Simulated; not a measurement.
# Timings for CH6OSi2: LDA, CCSD(T) and more

CH6OSi2 (SMILES [SiH3]C1O[SiH2]1) has 10 atoms, and is taken here as neutral and with spin multiplicity 1. A run at the CCSD(T)/def2-TZVPP level (230 basis functions) needed 82 s, on 2 threads of an AMD EPYC 7B13 (Zen 3). Every run below took under five minutes.

Neighbour distances include: Si–O 1.66 Å, Si–C 1.81 to 1.87 Å, C–O 1.50 Å, Si–H 1.48 to 1.49 Å. Single points, computed with an electronic-structure code. Each run used 2 threads of an AMD EPYC 7B13 (Zen 3).

| Method | Basis | Energy (hartree) | Correlation energy (hartree) | HOMO–LUMO gap (eV) | Dipole (D) | Wall time | Notes |
| --- | --- | --- | --- | --- | --- | --- | --- |
| LDA | def2-TZVPP (230 functions) | −692.70169 | – | 4.80 | – | 1.5 s |  |
| revPBE-D4 | def2-TZVPP (230 functions) | −695.82417 | – | 4.89 | – | 2.2 s |  |
| B97M-V | def2-TZVPP (230 functions) | −695.78995 | – | 5.36 | – | 8.5 s |  |
| r²SCAN-D4 | def2-TZVPP (230 functions) | −695.84607 | – | 5.39 | 1.82 | 5.5 s | also forces |
| HSE06-D4 | def2-TZVPP (230 functions) | −695.56836 | – | 6.18 | – | 3.7 s |  |
| LC-ωPBE | def2-TZVPP (230 functions) | −695.70601 | – | 11.78 | – | 3.0 s |  |
| PBE0-D4 | def2-TZVPP (230 functions) | −695.58797 | – | 6.96 | – | 3.2 s |  |
| B2PLYP | def2-TZVPP (230 functions) | −695.62997 | – | – | – | 6.0 s | 12 frozen orbitals |
| MP2 | def2-QZVPP (434 functions) | −694.84903 | −0.69942 | – | – | 21 s | 12 frozen orbitals |
| RPA@PBE | def2-TZVPP (230 functions) | −695.19059 | −1.12462 | – | – | 5.0 s | 12 frozen orbitals |
| CCSD(T) | def2-TZVPP (230 functions) | −694.84782 | −0.72220 | – | – | 82 s | 12 frozen orbitals |

At the same numerical settings on the same kind of machine, B2PLYP/def2-TZVPP took about 4.1 times as long as LDA/def2-TZVPP, RPA@PBE/def2-TZVPP about 3.4 times and CCSD(T)/def2-TZVPP about 56 times. No ratio to LDA/def2-TZVPP is drawn for r²SCAN-D4/def2-TZVPP or MP2/def2-QZVPP, since the runs differ in settings.

The CCSD(T)/def2-TZVPP run was launched with `dft run in.yaml --threads 2 --pin off --events-out ev --progress --plain --max-ram 4352MiB`.

Times are wall-clock times, each measured once on a shared host, where other jobs can slow it. The program was a development build of December 2026, and later builds may differ in speed. Unless noted, its times include a search for a lower state from other starts. The results hold for the settings shown, and need not be converged.
